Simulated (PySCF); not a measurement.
# C4H3ClS2: results and run times by method

C4H3ClS2 (SMILES Sc1cscc1Cl) has 10 atoms, and is taken here as neutral and with spin multiplicity 1. A run at the PBE0/def2-SVP level (125 basis functions) needed 5.2 s in PySCF, on 1 thread of an Arm Neoverse V1. Every run below took under a minute.

Neighbour distances include: C–Cl 1.72 Å, C–S 1.72 to 1.76 Å, C–C 1.36 to 1.43 Å, S–H 1.33 Å. NMR calculation, run with PySCF 2.14.0 (with in-house routines). Settings: pcSseg-1 (155 functions); density fitting; continuum solvent, acetonitrile. ωB97X-D took 21 s on 1 thread of an Arm Neoverse V1. Result: mean C shielding 53.8 ppm, mean H shielding 25.31 ppm, HOMO–LUMO gap 9.24 eV.

The geometry is the same as above. Single point, run with PySCF 2.14.0 (with in-house routines). Settings: def2-SVP (125 functions); density fitting; continuum solvent, acetonitrile. PBE0 took 5.2 s on 1 thread of an Arm Neoverse V1. Result: energy −1409.68719 hartree, HOMO–LUMO gap 5.78 eV, dipole 2.69 D.

Each time is the wall time of a single run on a host shared with other jobs, which makes it rough. The results hold for the settings shown, and need not be converged.
